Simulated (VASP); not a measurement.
# CuF2 at 2 levels of theory: results, times and hardware

The system is a periodic cell of composition CuF2. A run at the r²SCAN+U level (6 atoms, 4×4×6 k mesh) needed 14 min in VASP, with 1 MPI rank on an Intel Xeon.

Cell: 6 atoms, edges of 4.744, 4.690 and 3.271 Å, angles of 90°, 12.13 Å³ per atom. Single point with forces, stress, populations and fields on a grid, run with VASP 6.6.1. Settings: plane waves to 660 eV with PAW (Cu, F); a 4×4×6 k mesh; spin-polarised; symmetry off. r²SCAN+U (U = 6.12 eV on Cu) took 14 min with 1 MPI rank on an Intel Xeon. Result: gap 4.06 eV, pressure −10.8 GPa, largest force 0.689 eV/Å.

The forces show that the atoms are well away from equilibrium. The time of r²SCAN+U includes a first step with PBE, which took 4.1 min.

Another cell: 6 atoms, space group Pnnm, edges of 3.796, 4.633 and 2.893 Å, angles of 90°, 8.48 Å³ per atom. Single point with forces, stress, populations and fields on a grid, run with VASP 6.6.1. Settings: plane waves to 600 eV with PAW (Cu, F); a 5×4×6 shifted k mesh; spin-polarised. PBE+U (U = 5.18 eV on Cu) took 80 s with 1 MPI rank on an AMD EPYC (Zen 5). Result: gap 1.61 eV, pressure 53.4 GPa, largest force 4.043 eV/Å, net moment 2.00 μB.

The forces show that the atoms are well away from equilibrium.

Each step of the r²SCAN+U run was launched with `mpirun -np 1 vasp_std > vasp.out`.

Each time is the wall time of a single run on a host shared with other jobs, which makes it rough. Gaps are read on the k mesh, which can miss the band edges. Results belong to these settings; their convergence is not shown here.
